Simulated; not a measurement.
# Ga15BAs16: results and run times by method

The system is a supercell of composition Ga15BAs16 with a charge of +1 per cell. A run at the HSE06 level (32 atoms, 1×1×1 shifted k mesh) took 2.9 min, on 8 threads of an Intel Xeon Platinum 8488C (Sapphire Rapids), building on an earlier run. Every run below took under five minutes.

Cell: 32 atoms, edges of 9.812 Å, angles of 109.5°, 22.72 Å³ per atom. Single points with forces, run with an electronic-structure code. Settings: a 1×1×1 shifted k mesh; spin-polarised; total moment held. Each one ran with 8 threads of an Intel Xeon Platinum 8488C (Sapphire Rapids).

| Method | Basis | Gap (eV) | Largest force (eV/Å) | Net moment (μB) | Wall time | Notes |
| --- | --- | --- | --- | --- | --- | --- |
| PBE | PAW (an earlier set), 550 eV | 0.05 | 0.012 | 1.00 | 13 s |  |
| r²SCAN | PAW (an earlier set), 500 eV | 0.08 | 0.176 | 1.00 | 18 s |  |
| HSE06 | PAW (an earlier set), 420 eV | – | 0.070 | – | 2.9 min | started from an earlier run; also populations, field gradients and analysis of states |

No ratio to PBE is drawn for r²SCAN or HSE06, since the runs differ in settings. At one k point in this cell, the results of HSE06 may be off.

The HSE06 run was launched with `dft run input.yaml --threads 8 --pin off --max-ram 18841MiB --backend cpu --events-out ev --progress --plain --runs-dir out`.

Each time is the wall time of a single run on a host shared with other jobs, which makes it rough. The program was a development build of December 2026, and later builds may differ in speed. With spin, its times can include a search for a lower state. Gaps lie between the cell's highest filled and lowest empty level on the k mesh. The 1×1×1 mesh is coarse, and a denser one would cost more. Results belong to these settings; their convergence is not shown here.
